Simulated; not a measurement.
What PBE and CCSDT(Q) cost for Ga2HO

Ga2HO has 4 atoms, and is taken here with a charge of +1 and with spin multiplicity 5, which need not be its ground state. A run at the CCSDT(Q)/cc-pVDZ level (73 basis functions) took 2.8 min, on 1 thread of an Arm Neoverse V2.

Neighbour distances: Ga–Ga 2.28 Å, Ga–O 1.78 Å, O–H 0.96 Å. Single points, run with an electronic-structure code.

Method    Basis                    Energy (hartree)  Correlation energy (hartree)  Wall time  Hardware                                            Notes
BLYP      cc-pVDZ (73 functions)   −3925.12639       –                             14 s       1 thread, Arm Neoverse V2                           unrestricted
PBE       cc-pVDZ (73 functions)   −3924.33527       –                             11 s       1 thread, Arm Neoverse V2                           unrestricted
r²SCAN    cc-pVDZ (73 functions)   −3924.94044       –                             35 s       1 thread, Arm Neoverse V2                           unrestricted
HF        cc-pVDZ (73 functions)   −3921.49679       –                             20 s       1 thread, Arm Neoverse V2                           unrestricted
B3LYP     cc-pVDZ (73 functions)   −3925.08953       –                             9.5 s      1 thread, Arm Neoverse V2                           unrestricted
PBE0      cc-pVDZ (73 functions)   −3924.41539       –                             7.0 s      1 thread, Arm Neoverse V2                           unrestricted
ωB97M-V   cc-pVDZ (73 functions)   −3924.76120       –                             60 s       1 thread, Arm Neoverse V2                           unrestricted
B2PLYP    cc-pVDZ (73 functions)   −3924.10146       –                             11 s       1 thread, Arm Neoverse V2                           29 frozen orbitals; unrestricted
MP2       cc-pVDZ (73 functions)   −3921.70312       −0.20633                      20 s       1 thread, Arm Neoverse V2                           29 frozen orbitals; unrestricted; also forces
RPA@PBE   cc-pVDZ (73 functions)   −3921.85112       −0.44125                      17 s       1 thread, Arm Neoverse V2                           29 frozen orbitals; unrestricted
CCSD(T)   cc-pVDZ (73 functions)   −3921.74075       −0.24396                      57 s       1 thread, Arm Neoverse V2                           29 frozen orbitals; unrestricted
CCSD(T)   cc-pVTZ (130 functions)  −3921.97070       −0.31510                      56 s       1 × NVIDIA H100 + 2 threads, AMD EPYC 7R13 (Zen 3)  29 frozen orbitals; restricted open-shell; also forces
CCSDT(Q)  cc-pVDZ (73 functions)   −3921.74264       −0.24584                      2.8 min    1 thread, Arm Neoverse V2                           29 frozen orbitals; unrestricted

No ratio to PBE/cc-pVDZ is drawn for the higher levels, because of different hardware or settings or searches for a lower state. CCSDT(Q)/cc-pVDZ lies 1.89 millihartree below CCSD(T)/cc-pVDZ.

The CCSDT(Q)/cc-pVDZ run was launched with:
    dft run in.yaml --threads 1 --pin off --events-out ev --progress --plain --max-ram 2393MiB

Times are wall-clock times, each measured once on a shared host, where other jobs can slow it. Other jobs may have used the GPU too. The times of the program are those of a development build of December 2026. Unless noted, its times include a search for a lower state from other starts. Results belong to these settings; their convergence is not shown here.
